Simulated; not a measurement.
Al4BSbP2: results and run times by method

The system is a crystal of composition Al4BSbP2. A run at the r²SCAN level (8 atoms, 6×6×6 k mesh) finished in 3.0 min, on 1 thread of an Intel Xeon 6975P-C (Granite Rapids). Every run below took under five minutes.

Cell: 8 atoms, space group I-42m, edges of 7.002, 7.001 and 5.315 Å, angles of 67.7°, 67.7° and 44.6°, 20.86 Å³ per atom. Single points with forces, stress, bands on a path, DOS, Bader charges, populations and fields on a grid, computed with an electronic-structure code. Settings: a 6×6×6 k mesh; no spin polarisation. Each run used 1 thread of an Intel Xeon 6975P-C (Granite Rapids).

Method  Basis        Gap (eV)  Pressure (GPa)  Largest force (eV/Å)  Wall time
PBE     PAW, 420 eV  none      0.0             0.002                 2.1 min
r²SCAN  PAW, 500 eV  none      −1.1            0.121                 3.0 min

No ratio is drawn from the two times, since the runs differ in settings.

The r²SCAN run was launched with:
    dft run input.yaml --threads 1 --pin off --max-ram 2560MiB --backend cpu --events-out ev --progress --plain --runs-dir out

Times are wall-clock times, each measured once on a shared host, where other jobs can slow it. The program was a development build of December 2026, and later builds may differ in speed. Results belong to these settings; their convergence is not shown here.
